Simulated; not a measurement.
# CH5AlFNO: results and run times by method

CH5AlFNO (SMILES [NH2][AlH][O]CF) has 10 atoms, and is taken here as neutral and with spin multiplicity 1. A run at the CCSD(T)/def2-TZVPP level (236 basis functions) finished in 30 s, on 4 threads of an Intel Xeon 6975P-C (Granite Rapids).

Neighbour distances include: Al–O 1.70 Å, Al–N 1.76 Å, C–F 1.39 Å, C–O 1.35 Å. Single points, computed with an electronic-structure code. Each run used 4 threads of an Intel Xeon 6975P-C (Granite Rapids).

| Method | Basis | Energy (hartree) | Correlation energy (hartree) | HOMO–LUMO gap (eV) | Dipole (D) | Wall time | Notes |
| --- | --- | --- | --- | --- | --- | --- | --- |
| LDA | def2-TZVPP (236 functions) | −510.52453 | – | 5.24 | – | 0.60 s |  |
| BLYP-D4 | def2-TZVPP (236 functions) | −513.53759 | – | 5.25 | – | 1.0 s |  |
| B97M-V | def2-TZVPP (236 functions) | −513.45122 | – | 5.78 | – | 3.3 s |  |
| r²SCAN-D4 | def2-TZVPP (236 functions) | −513.41914 | – | 5.98 | 0.37 | 1.9 s | also forces |
| HSE06-D4 | def2-TZVPP (236 functions) | −513.15777 | – | 6.68 | – | 1.6 s |  |
| PBE0-D4 | def2-TZVPP (236 functions) | −513.17678 | – | 7.45 | – | 1.2 s |  |
| r²SCAN0-D4 | def2-TZVPP (236 functions) | −513.37802 | – | 7.91 | – | 1.8 s |  |
| PBE-QIDH | def2-TZVPP (236 functions) | −513.05135 | – | – | – | 2.3 s | 9 frozen orbitals |
| MP2 | def2-QZVPP (448 functions) | −512.70974 | −1.02166 | – | – | 10 s | 9 frozen orbitals |
| RPA@PBE | def2-TZVPP (236 functions) | −513.10194 | −1.49528 | – | – | 3.0 s | 9 frozen orbitals |
| CCSD(T) | def2-TZVPP (236 functions) | −512.67314 | −1.00534 | – | – | 30 s | 9 frozen orbitals |

With matching settings and hardware, PBE-QIDH/def2-TZVPP took about 2.3 times as long as BLYP-D4/def2-TZVPP, RPA@PBE/def2-TZVPP about 3.0 times and CCSD(T)/def2-TZVPP about 30 times. No ratio to BLYP-D4/def2-TZVPP is drawn for r²SCAN-D4/def2-TZVPP or MP2/def2-QZVPP, since the runs differ in settings.

The CCSD(T)/def2-TZVPP run was launched with `dft run in.yaml --threads 4 --pin off --events-out ev --progress --plain --max-ram 10444MiB`.

Each time is the wall time of a single run on a host shared with other jobs, which makes it rough. The times of the program are those of a development build of December 2026. Unless noted, its times include a search for a lower state from other starts. The results hold for the settings shown, and need not be converged.
